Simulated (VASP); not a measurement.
# SmO: results and run times by method

The system is a crystal of composition SmO. A run at the r²SCAN level (2 atoms, 9×9×9 k mesh) took 4.9 min in VASP, with 1 MPI rank on an Intel Xeon. Every run below took under ten minutes.

Cell: 2 atoms, space group Fm-3m, edges of 3.558 Å, angles of 60°, 15.93 Å³ per atom. Single points with populations, run with VASP 6.6.1. Settings: spin-polarised.

| Method | Basis | k mesh | Gap (eV) | Pressure (GPa) | Net moment (μB) | Wall time | Hardware | Notes |
| --- | --- | --- | --- | --- | --- | --- | --- | --- |
| LDA | PAW (O, Sm), 600 eV | 14×14×14 | none | −9.3 | 5.80 | 2.6 min | 1 MPI rank, Intel Xeon Platinum 8559C (Emerald Rapids) |  |
| PBE | PAW (O, Sm), 600 eV | 14×14×14 | none | 0.2 | 5.88 | 2.7 min | 1 MPI rank, Intel Xeon Platinum 8559C (Emerald Rapids) |  |
| r²SCAN | PAW (O, Sm), 800 eV | 9×9×9 | none | −0.5 | 5.84 | 4.9 min | 1 MPI rank, Intel Xeon | also fields on a grid |

No ratio to PBE is drawn for r²SCAN, since the runs differ in hardware and settings. The time of r²SCAN includes a first step with PBE, which took 89 s.

Each step of the r²SCAN run was launched with `mpirun -np 1 vasp_std > vasp.out`.

Each time is the wall time of a single run on a host shared with other jobs, which makes it rough. Some runs may not have reached the lowest state. The results hold for the settings shown, and need not be converged.
